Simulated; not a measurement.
# What PBE and CCSD(T) cost for CHBSi

CHBSi has 4 atoms, and is taken here as neutral and with spin multiplicity 3, which need not be its ground state. A run at the CCSD(T)/def2-QZVPP level (214 basis functions) needed 73 s, on 4 threads of an Arm Neoverse N1.

Neighbour distances: Si–C 1.74 Å, B–Si 2.02 Å, B–C 1.47 Å, C–H 1.08 Å. Single points, run with an electronic-structure code.

| Method | Basis | Energy (hartree) | Correlation energy (hartree) | Dipole (D) | Wall time | Hardware | Notes |
| --- | --- | --- | --- | --- | --- | --- | --- |
| PBE | cc-pVDZ (51 functions) | −352.64041 | – | – | 1.0 s | 1 thread, Arm Neoverse V2 | unrestricted |
| revPBE | cc-pVDZ (51 functions) | −352.80885 | – | – | 1.0 s | 1 thread, Arm Neoverse V2 | unrestricted |
| r²SCAN | cc-pVDZ (51 functions) | −352.81563 | – | 0.99 | 3.2 s | 1 thread, Arm Neoverse V2 | unrestricted; also forces |
| HF | cc-pVDZ (51 functions) | −351.91707 | – | – | 0.39 s | 1 thread, Arm Neoverse V2 | unrestricted |
| B3LYP | cc-pVDZ (51 functions) | −352.89550 | – | – | 1.4 s | 1 thread, Arm Neoverse V2 | unrestricted |
| CAM-B3LYP | cc-pVDZ (51 functions) | −352.82991 | – | – | 1.8 s | 1 thread, Arm Neoverse V2 | unrestricted |
| ωB97M-V | cc-pVDZ (51 functions) | −352.82929 | – | 1.10 | 7.0 s | 1 thread, Arm Neoverse V2 | unrestricted; also forces |
| B2PLYP | cc-pVDZ (51 functions) | −352.67855 | – | – | 1.8 s | 1 thread, Arm Neoverse V2 | 7 frozen orbitals; unrestricted |
| MP2 | cc-pVDZ (51 functions) | −352.18355 | −0.26648 | – | 1.1 s | 1 thread, Arm Neoverse V2 | no frozen orbitals; unrestricted; also forces |
| RPA@PBE | cc-pVDZ (51 functions) | −352.34791 | −0.45659 | – | 1.7 s | 1 thread, Arm Neoverse V2 | 7 frozen orbitals; unrestricted |
| SC-NEVPT2(10,10) | cc-pVDZ (51 functions) | −352.17316 | – | – | 14 s | 1 thread, Arm Neoverse V2 | frozen core; restricted open-shell |
| BCCD | cc-pVDZ (51 functions) | −352.20084 | −0.28377 | – | 3.7 s | 1 thread, Arm Neoverse V2 | 7 frozen orbitals; unrestricted |
| CCSD(T) | cc-pVDZ (51 functions) | −352.21716 | −0.30008 | – | 6.5 s | 1 thread, Arm Neoverse V2 | 7 frozen orbitals; unrestricted; also forces |
| CCSD(T) | def2-TZVPP (118 functions) | −352.29763 | −0.35562 | – | 11 s | 1 × NVIDIA H100 + 2 threads, AMD EPYC 7R13 (Zen 3) | 7 frozen orbitals; unrestricted |
| CCSD(T) | def2-QZVPP (214 functions) | −352.32631 | −0.37348 | – | 73 s | 4 threads, Arm Neoverse N1 | 7 frozen orbitals; unrestricted |
| CCSDT | 6-31G (33 functions) | −352.04043 | −0.20948 | – | 4.2 s | 1 thread, Arm Neoverse V2 | 7 frozen orbitals; restricted open-shell |
| CCSDT(Q) | cc-pVDZ (51 functions) | −352.22019 | −0.30311 | – | 39 s | 1 thread, Arm Neoverse V2 | 7 frozen orbitals; unrestricted |

No ratio to PBE/cc-pVDZ is drawn for the higher levels, because of different hardware or settings or searches for a lower state. CCSDT(Q)/cc-pVDZ lies 3.03 millihartree below CCSD(T)/cc-pVDZ.

The CCSD(T)/def2-QZVPP run was launched with `dft run in.yaml --threads 4 --pin off --events-out ev --progress --plain --max-ram 9574MiB`.

Times are wall-clock times, each measured once on a shared host, where other jobs can slow it. Other jobs may have used the GPU too. The times of the program are those of a development build of December 2026. Unless noted, its times include a search for a lower state from other starts. The results hold for the settings shown, and need not be converged.
